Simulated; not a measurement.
# The cost of calculations on CH5FSi2

CH5FSi2 has 9 atoms, and is taken here with a charge of +1 and with spin multiplicity 2. A run at the r²SCAN-D4/def2-SVP level (89 basis functions) finished in 4.2 s, on 1 thread of an Intel Xeon Platinum 8259CL (Cascade Lake). Every run below took under ten seconds.

Neighbour distances include: Si–Si 2.77 Å, Si–F 1.60 Å, Si–C 1.89 to 1.92 Å, Si–H 1.43 to 1.45 Å. Single points, run with an electronic-structure code. Settings: unrestricted. Hardware for each run: 1 thread of an Intel Xeon Platinum 8259CL (Cascade Lake).
- r²SCAN-D4 (def2-SVP, 89 functions; no search from other starts): 4.2 s; energy −719.23240 hartree
- HF (STO-3G, 33 functions): 0.56 s; energy −709.31581 hartree

No ratio is drawn from the two times, since the runs differ in settings.

The r²SCAN-D4/def2-SVP run was launched with `dft run input.yaml --threads 1 --pin off --max-ram 2610MiB --events-out events.jsonl --progress --plain --runs-dir runs`.

Times are wall-clock times, each measured once on a host shared with other jobs, which makes it rough. The program was a development build of December 2026, and later builds may differ in speed. Unless noted, its times include a search for a lower state from other starts. Results belong to these settings; their convergence is not shown here.
